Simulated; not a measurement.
# Timings for BSi3H9: PBE, CCSD(T) and more

BSi3H9 (SMILES [SiH3]B([SiH3])[SiH3]) has 13 atoms, and is taken here as neutral and with spin multiplicity 1. A run at the CCSD(T)/def2-TZVPP level (283 basis functions) finished in 93 s, on 4 threads of an Arm Neoverse V2. Every run below took under five minutes.

Neighbour distances: B–Si 2.00 Å, Si–H 1.49 to 1.50 Å. Single points, run with an electronic-structure code. Each run used 4 threads of an Arm Neoverse V2.

| Method | Basis | Energy (hartree) | Correlation energy (hartree) | HOMO–LUMO gap (eV) | Dipole (D) | Wall time | Notes |
| --- | --- | --- | --- | --- | --- | --- | --- |
| BLYP-D4 | def2-TZVPP (283 functions) | −898.69156 | – | 2.90 | – | 2.0 s |  |
| revPBE-D4 | def2-TZVPP (283 functions) | −898.55174 | – | 2.85 | – | 1.9 s |  |
| B97M-V | def2-TZVPP (283 functions) | −898.50717 | – | 3.30 | – | 9.0 s |  |
| r²SCAN-D4 | def2-TZVPP (283 functions) | −898.61086 | – | 3.25 | 0.08 | 4.2 s | also forces |
| HF | aug-cc-pVDZ (185 functions) | −896.66503 | – | – | 0.18 | 7.5 s | also forces |
| HSE06-D4 | def2-TZVPP (283 functions) | −898.28556 | – | 4.06 | – | 3.2 s |  |
| PBE0-D4 | def2-TZVPP (283 functions) | −898.30918 | – | 4.84 | – | 3.0 s |  |
| r²SCAN0-D4 | def2-TZVPP (283 functions) | −898.60096 | – | 5.10 | – | 4.5 s |  |
| B2PLYP | def2-TZVPP (283 functions) | −898.30785 | – | – | – | 5.5 s | 16 frozen orbitals |
| MP2 | def2-QZVPP (537 functions) | −897.25045 | −0.51540 | – | – | 21 s | 16 frozen orbitals |
| RPA@PBE | def2-TZVPP (283 functions) | −897.63259 | −0.99176 | – | – | 4.3 s | 16 frozen orbitals |
| CCSD(T) | def2-TZVPP (283 functions) | −897.29156 | −0.58444 | – | – | 93 s | 16 frozen orbitals |

At the same numerical settings on the same kind of machine, B2PLYP/def2-TZVPP took about 2.8 times as long as BLYP-D4/def2-TZVPP, RPA@PBE/def2-TZVPP about 2.1 times and CCSD(T)/def2-TZVPP about 46 times. No ratio to BLYP-D4/def2-TZVPP is drawn for r²SCAN-D4/def2-TZVPP or MP2/def2-QZVPP, since the runs differ in settings.

Another geometry was used too. Neighbour distances: B–Si 2.01 Å, Si–H 1.50 Å. Single points, run with an electronic-structure code. Settings: def2-TZVP (196 functions); no search from other starts; started from an earlier run.

| Method | Energy (hartree) | Correlation energy (hartree) | HOMO–LUMO gap (eV) | Wall time | Hardware | Notes |
| --- | --- | --- | --- | --- | --- | --- |
| PBE-D4 | −898.20539 | – | 2.75 | 2.4 s | 2 threads, AMD EPYC 7R13 (Zen 3) |  |
| CCSD(T) | −897.26315 | −0.55761 | – | 2.3 s | 1 × NVIDIA H100 + 2 threads, AMD EPYC 7R13 (Zen 3) | 16 frozen orbitals |

No cost ratio is given, since the runs differ in hardware.

The CCSD(T)/def2-TZVPP run was launched with `dft run in.yaml --threads 4 --pin off --events-out ev --progress --plain --max-ram 10444MiB`.

Times are wall-clock times, each measured once on a host shared with other jobs, which makes it rough. Other jobs may have used the GPU too. The times of the program are those of a development build of December 2026. Unless noted, its times include a search for a lower state from other starts. The results hold for the settings shown, and need not be converged.
